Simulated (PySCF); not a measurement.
# The cost of calculations on C3H7AlBr2O

C3H7AlBr2O (SMILES CC(C)[O][Al]([Br])[Br]) has 14 atoms, and is taken here as neutral and with spin multiplicity 1. A TDDFT calculation at the B3LYP/def2-SVPD level (245 basis functions) needed 71 s in PySCF, on 1 thread of an Arm Neoverse V2. Every run below took under five minutes.

Neighbour distances include: Al–Br 2.24 to 2.25 Å, Al–O 1.63 Å, C–O 1.41 Å, C–C 1.52 Å. TDDFT calculation with polarisability, computed with PySCF 2.14.0 (with in-house routines). Settings: def2-SVPD (245 functions); density fitting. B3LYP (8 singlets and 3 triplets) took 71 s on 1 thread of an Arm Neoverse V2. Result: lowest singlet excitation 5.55 eV, HOMO–LUMO gap 6.53 eV.

The geometry is the same as above. NMR calculation with field gradients, computed with PySCF 2.14.0 (with in-house routines). Settings: pcSseg-1 (209 functions); density fitting. PBE0 took 40 s on 1 thread of an Arm Neoverse V2. Result: mean C shielding 143.0 ppm, mean H shielding 29.91 ppm, HOMO–LUMO gap 7.27 eV.

Times are wall-clock times, each measured once on a host shared with other jobs, which makes it rough. Results belong to these settings; their convergence is not shown here.
